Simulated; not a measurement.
CsCdBr3 at 6 levels of theory: results, times and hardware

The system is a crystal of composition CsCdBr3. A run at the HSE06 level (10 atoms, 3×3×3 k mesh) needed 1.8 min, on 4 threads of an Intel Xeon 6975P-C (Granite Rapids).

Cell: 10 atoms, space group P6_3/mmc, edges of 7.766, 7.766 and 6.764 Å, angles of 90°, 90° and 120°, 35.33 Å³ per atom. Single points with forces, stress and bands on a path, run with an electronic-structure code. Settings: no spin polarisation. Each run used 4 threads of an Intel Xeon 6975P-C (Granite Rapids).

Method  Basis        k mesh  Gap (eV)  Pressure (GPa)  Largest force (eV/Å)  Wall time  Notes
PBE     PAW, 420 eV  6×6×6   2.97      1.0             0.114                 12 s
r²SCAN  PAW, 500 eV  6×6×6   3.60      0.0             0.003                 14 s
HF      PAW, 420 eV  3×3×3   10.95     3.0             0.219                 2.3 min
HSE06   PAW, 420 eV  3×3×3   4.14      0.3             0.050                 1.8 min
PBE0    PAW, 420 eV  3×3×3   4.83      0.2             0.056                 1.8 min    also fields on a grid

With matching settings and hardware, HSE06 took about 0.78 times as long as HF. A ratio under one can come from fewer iterations or a quieter host. No ratio to HF is drawn for PBE0, since the runs differ in settings.

Starting cell: 10 atoms, space group P6_3/mmc, edges of 7.900, 7.900 and 6.913 Å, angles of 90°, 90° and 120°, 37.37 Å³ per atom. Relaxations of cell and atoms, run with an electronic-structure code. Settings: no spin polarisation.

Method      Basis        k mesh  Relaxed volume (Å³/atom)  Gap (eV)  Wall time  Hardware
PBE-D3(BJ)  PAW, 420 eV  6×6×4   34.54                     2.89      70 s       4 threads, Intel Xeon Platinum 8259CL (Cascade Lake)
r²SCAN      PAW, 500 eV  6×6×6   35.33                     3.60      49 s       4 threads, Intel Xeon 6975P-C (Granite Rapids)

No ratio is drawn from the two times, since the runs differ in hardware and settings.

The HSE06 run was launched with:
    dft run input.yaml --threads 4 --pin off --max-ram 7372MiB --backend cpu --events-out ev --progress --plain --runs-dir out

Times are wall-clock times, each measured once on a shared host, where other jobs can slow it. The program was a development build of December 2026, and later builds may differ in speed. Gaps are read on the k mesh, which can miss the band edges. The results hold for the settings shown, and need not be converged.
